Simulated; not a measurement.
The cost of calculations on BSi32C32

The system is a supercell of composition BSi32C32 with a charge of +1 per cell. A run at the HSE06 level (65 atoms, 1×1×1 shifted k mesh) finished in 96 s, on 7 threads of an Arm Neoverse V2.

Cell: 65 atoms, edges of 8.714 Å, angles of 90°, 10.18 Å³ per atom. Single point with forces, populations and analysis of states, run with an electronic-structure code. Settings: plane waves to 420 eV with PAW; a 1×1×1 shifted k mesh; no spin polarisation; symmetry off. HSE06 took 96 s on 7 threads of an Arm Neoverse V2. Result: largest force 0.287 eV/Å.

At one k point in this cell, the results of HSE06 may be off.

Starting cell: 65 atoms, edges of 8.714 Å, angles of 90°, 10.18 Å³ per atom. Its atoms' positions may differ from those above. Relaxation of the atoms, run with an electronic-structure code. Further output: populations. Settings: plane waves to 420 eV with PAW; a 1×1×1 shifted k mesh; no spin polarisation; symmetry off. PBEsol took 34 s on 7 threads of an Arm Neoverse V2. Result: gap 1.34 eV.

Times are wall-clock times, each measured once on a host shared with other jobs, which makes it rough. The program was a development build of December 2026, and later builds may differ in speed. Gaps lie between the cell's highest filled and lowest empty level on the k mesh. The 1×1×1 mesh is coarse, and a denser one would cost more. The results hold for the settings shown, and need not be converged.
